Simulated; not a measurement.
# How long does r²SCAN take for BGeH5Te?

BGeH5Te (SMILES [H][Ge-]=[TeH+2][BH3-]) has 8 atoms, and is taken here as neutral and with spin multiplicity 1. A run at the r²SCAN-D4/def2-SVP level (97 basis functions) needed 1.5 s, on 2 threads of an Intel Xeon at 2.7 GHz. Every run below took under ten seconds.

Neighbour distances include: Ge–Te 2.63 Å, B–Te 2.28 Å, Te–H 1.64 Å, Ge–H 1.61 Å. Single points, run with an electronic-structure code. Each run used 2 threads of an Intel Xeon at 2.7 GHz.

| Method | Basis | Energy (hartree) | Wall time | Notes |
| --- | --- | --- | --- | --- |
| r²SCAN-D4 | def2-SVP (97 functions) | −2372.65430 | 1.5 s | no search from other starts; core potential |
| HF | STO-3G (55 functions) | −8626.12389 | 0.63 s |  |

No ratio is drawn from the two times, since the runs differ in settings.

The r²SCAN-D4/def2-SVP run was launched with `dft run input.yaml --threads 2 --pin off --max-ram 4350MiB --events-out events.jsonl --progress --plain --runs-dir runs`.

Each time is the wall time of a single run on a shared host, where other jobs can slow it. The times of the program are those of a development build of December 2026. Unless noted, its times include a search for a lower state from other starts. The results hold for the settings shown, and need not be converged.
